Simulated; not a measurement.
Ga31As32: results and run times by method

The system is a supercell of composition Ga31As32 with a charge of −1 per cell. A run at the HSE06 level (63 atoms, 1×1×1 shifted k mesh) took 2.5 min, on one NVIDIA H100 GPU and 4 threads of an AMD EPYC 7R13 (Zen 3). Every run below took under five minutes.

Cell: 63 atoms, edges of 11.320 Å, angles of 90°, 23.02 Å³ per atom. Single point with forces, populations and analysis of states, run with an electronic-structure code. Settings: plane waves to 420 eV with PAW; a 1×1×1 shifted k mesh; no spin polarisation; symmetry off. HSE06 took 2.5 min on one NVIDIA H100 GPU and 4 threads of an AMD EPYC 7R13 (Zen 3). Result: largest force 0.246 eV/Å.

At one k point in this cell, the results of HSE06 may be off.

Starting cell: 63 atoms, edges of 11.320 Å, angles of 90°, 23.02 Å³ per atom. Its atoms' positions may differ from those above. Relaxation of the atoms, run with an electronic-structure code. Further output: populations and fields on a grid. Settings: plane waves to 420 eV with PAW; a 1×1×1 shifted k mesh; no spin polarisation; symmetry off. PBEsol took 46 s on one NVIDIA H100 GPU and 4 threads of an AMD EPYC 7R13 (Zen 3). Result: no gap.

The HSE06 run was launched with:
    dft run in.yaml --threads 4 --pin off --max-ram 42750MiB --runs-dir r --events-out ev --progress --plain --backend cuda --devices 0, --max-vram 37GiB

Times are wall-clock times, each measured once on a host shared with other jobs, which makes it rough. Other jobs may have used the GPU too. The times of the program are those of a development build of December 2026. The 1×1×1 mesh is coarse, and a denser one would cost more. The results hold for the settings shown, and need not be converged.
